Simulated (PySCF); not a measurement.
# How long does ωB97X take for C3H5FN2?

C3H5FN2 (SMILES FC1NC=CN1) has 11 atoms, and is taken here as neutral and with spin multiplicity 1. A run at the ωB97X-D3(BJ)/ma-def2-SVP level (133 basis functions) finished in 7.9 s in PySCF, on 1 thread of an Intel Xeon Platinum 8175M (Skylake). Every run below took under a minute.

Neighbour distances include: C–F 1.42 Å, C–N 1.41 to 1.42 Å, C–C 1.34 Å, N–H 1.01 Å. Single points, run with PySCF 2.14.0 (with in-house routines). Settings: density fitting. Each run used 1 thread of an Intel Xeon Platinum 8175M (Skylake).

| Method | Basis | Energy (hartree) | HOMO–LUMO gap (eV) | Dipole (D) | Wall time | Notes |
| --- | --- | --- | --- | --- | --- | --- |
| r²SCAN-D3(BJ) | def2-SVP (109 functions) | −326.23575 | 4.92 | 0.56 | 18 s |  |
| ωB97X-D3(BJ) | ma-def2-SVP (133 functions) | −326.53340 | 9.82 | 0.89 | 7.9 s | continuum solvent, dichloromethane |

No ratio is drawn from the two times, since the runs differ in settings.

Times are wall-clock times, each measured once on a shared host, where other jobs can slow it. The results hold for the settings shown, and need not be converged.
